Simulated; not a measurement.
MgBH2: results and run times by method

MgBH2 has 4 atoms, and is taken here as neutral and with spin multiplicity 2. A run at the B2PLYP/def2-QZVPP level (180 basis functions) finished in 41 s, on 1 thread of an Arm Neoverse V2. Every run below took under five minutes.

Neighbour distances: Mg–B 2.23 Å, Mg–H 1.95 Å, B–H 1.18 to 1.23 Å. Single points, run with an electronic-structure code. Settings: def2-QZVPP (180 functions); unrestricted. Each one ran with 1 thread of an Arm Neoverse V2.

Method   Energy (hartree)  Wall time  Notes
BLYP     −226.01225        47 s
PBE      −225.84797        36 s
B97M-V   −225.98653        2.2 min
r²SCAN   −225.97596        34 s
HF       −225.36928        19 s
B3LYP    −226.05009        32 s
PBE0     −225.87402        16 s
ωB97M-V  −225.98068        60 s
B2PLYP   −225.87452        41 s       6 frozen orbitals

No ratio to PBE is drawn for the higher levels, because of searches for a lower state. ⟨S²⟩ of the unrestricted determinant reaches 1.64, against 0.75 for a pure spin state.

The B2PLYP run was launched with:
    dft run in.yaml --threads 1 --pin off --events-out ev --progress --plain --max-ram 2393MiB

Times are wall-clock times, each measured once on a host shared with other jobs, which makes it rough. The program was a development build of December 2026, and later builds may differ in speed. Unless noted, its times include a search for a lower state from other starts. Results belong to these settings; their convergence is not shown here.
